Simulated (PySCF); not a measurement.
# C5H9S at 2 levels of theory: results, times and hardware

C5H9S (SMILES C=C[CH+]CSC) has 15 atoms, and is taken here with a charge of +1 and with spin multiplicity 1. An NMR calculation at the PBE0/pcSseg-1 level (154 basis functions) took 23 s in PySCF, on 1 thread of an Intel Xeon Platinum 8488C (Sapphire Rapids). Every run below took under a minute.

Neighbour distances: C–S 1.80 to 1.82 Å, C–C 1.36 to 1.45 Å, C–H 1.08 to 1.10 Å. NMR calculations with field gradients and a triplet excitation, computed with PySCF 2.14.0 (with in-house routines). Settings: pcSseg-1 (154 functions); density fitting. Hardware for each run: 1 thread of an Intel Xeon Platinum 8488C (Sapphire Rapids).
- LDA: 23 s; mean C shielding 48.8 ppm, mean H shielding 25.06 ppm, HOMO–LUMO gap 0.70 eV
- PBE0 (also fields on a grid): 23 s; mean C shielding 53.1 ppm, mean H shielding 25.46 ppm, HOMO–LUMO gap 1.95 eV

No cost ratio is given, since the runs differ in settings.

Times are wall-clock times, each measured once on a shared host, where other jobs can slow it. The results hold for the settings shown, and need not be converged.
